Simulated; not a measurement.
# How long does CCSD(T) take for C3H8AlBrO?

C3H8AlBrO has 14 atoms, and is taken here as neutral and with spin multiplicity 1. A run at the CCSD(T)/def2-SVP level (146 basis functions) took 95 s, on 2 threads of an Intel Xeon at 2.5 GHz (Skylake/Cascade Lake).

Neighbour distances include: Al–Br 2.81 Å, C–Br 2.02 Å, Al–O 1.72 Å, Al–C 1.95 to 1.98 Å. Single points, run with an electronic-structure code. Each one ran with 2 threads of an Intel Xeon at 2.5 GHz (Skylake/Cascade Lake).

| Method | Basis | Energy (hartree) | Correlation energy (hartree) | Wall time | Notes |
| --- | --- | --- | --- | --- | --- |
| MP2 | def2-TZVPP (326 functions) | −3008.71770 | −1.11613 | 38 s | 18 frozen orbitals |
| CCSD(T) | def2-SVP (146 functions) | −3007.96366 | −0.98736 | 95 s | 18 frozen orbitals |

No ratio is drawn from the two times, since the runs differ in settings.

Another geometry was used too. Neighbour distances include: Al–Br 2.58 Å, C–Br 2.01 Å, Al–O 1.65 Å, Al–C 1.98 to 2.02 Å. Single point, run with an electronic-structure code. Settings: def2-SVP (146 functions); no search from other starts. r²SCAN-D4 took 6.6 s on 2 threads of an Intel Xeon at 2.5 GHz (Skylake/Cascade Lake). Result: energy −3010.31299 hartree, HOMO–LUMO gap 4.98 eV.

The CCSD(T)/def2-SVP run was launched with `dft run input.yaml --threads 2 --pin off --max-ram 5220MiB --events-out events.jsonl --progress --plain --runs-dir runs`.

Each time is the wall time of a single run on a shared host, where other jobs can slow it. The program was a development build of December 2026, and later builds may differ in speed. Unless noted, its times include a search for a lower state from other starts. The results hold for the settings shown, and need not be converged.
